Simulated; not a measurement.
What PBE and r²SCAN cost for NaHS

The system is a crystal of composition NaHS. A relaxation of cell and atoms at the r²SCAN level (6 atoms, 6×6×4 k mesh) took 2.0 min, on 1 thread of an Arm Neoverse N1. Every run below took under five minutes.

Starting cell: 6 atoms, space group P2_1/m, edges of 3.908, 4.453 and 5.913 Å, angles of 90°, 99.6° and 90°, 16.91 Å³ per atom. Relaxations of cell and atoms, run with an electronic-structure code. Settings: a 6×6×4 k mesh; no spin polarisation.

Method  Basis        Relaxed volume (Å³/atom)  Gap (eV)  Wall time  Hardware
PBE     PAW, 420 eV  17.63                     3.13      33 s       1 thread, Arm Neoverse V1
r²SCAN  PAW, 500 eV  16.98                     3.96      2.0 min    1 thread, Arm Neoverse N1

No cost ratio is given, since the runs differ in hardware and settings.

The r²SCAN run was launched with:
    dft run input.yaml --threads 1 --pin off --max-ram 2560MiB --backend cpu --events-out ev --progress --plain --runs-dir out

Each time is the wall time of a single run on a shared host, where other jobs can slow it. The program was a development build of December 2026, and later builds may differ in speed. Gaps are read on the k mesh, which can miss the band edges. The results hold for the settings shown, and need not be converged.
